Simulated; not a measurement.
Timings for CHClISi: r²SCAN, CCSD(T) and more

CHClISi (SMILES Cl[CH][Si]I) has 5 atoms, and is taken here as neutral and with spin multiplicity 2. A run at the CCSD(T)/def2-SVP level (81 basis functions) took 35 s, on 1 thread of an Arm Neoverse V2.

Neighbour distances: Si–I 2.57 Å, C–Cl 1.74 Å, Si–C 1.88 Å, C–H 1.11 Å. Single points, computed with an electronic-structure code. Settings: unrestricted; core potential. Each run used 1 thread of an Arm Neoverse V2.

Method   Basis                       Energy (hartree)  Correlation energy (hartree)  Wall time  Notes
MP2      def2-TZVPP (179 functions)  −1084.45881       −0.91429                      48 s       15 frozen orbitals
CCSD(T)  def2-SVP (81 functions)     −1083.72764       −0.49897                      35 s       15 frozen orbitals

No ratio is drawn from the two times, since the runs differ in settings.

Another geometry was used too. Neighbour distances: Si–I 2.49 Å, C–Cl 1.73 Å, Si–C 1.83 Å, C–H 1.08 Å. Single point, computed with an electronic-structure code. Settings: def2-SVP (81 functions); unrestricted; no search from other starts; core potential. r²SCAN-D4 took 6.9 s on 1 thread of an Arm Neoverse V2. Result: energy −1085.82282 hartree.

The CCSD(T)/def2-SVP run was launched with:
    dft run input.yaml --threads 1 --pin off --max-ram 2610MiB --events-out events.jsonl --progress --plain --runs-dir runs

Times are wall-clock times, each measured once on a shared host, where other jobs can slow it. The program was a development build of December 2026, and later builds may differ in speed. Unless noted, its times include a search for a lower state from other starts. The results hold for the settings shown, and need not be converged.
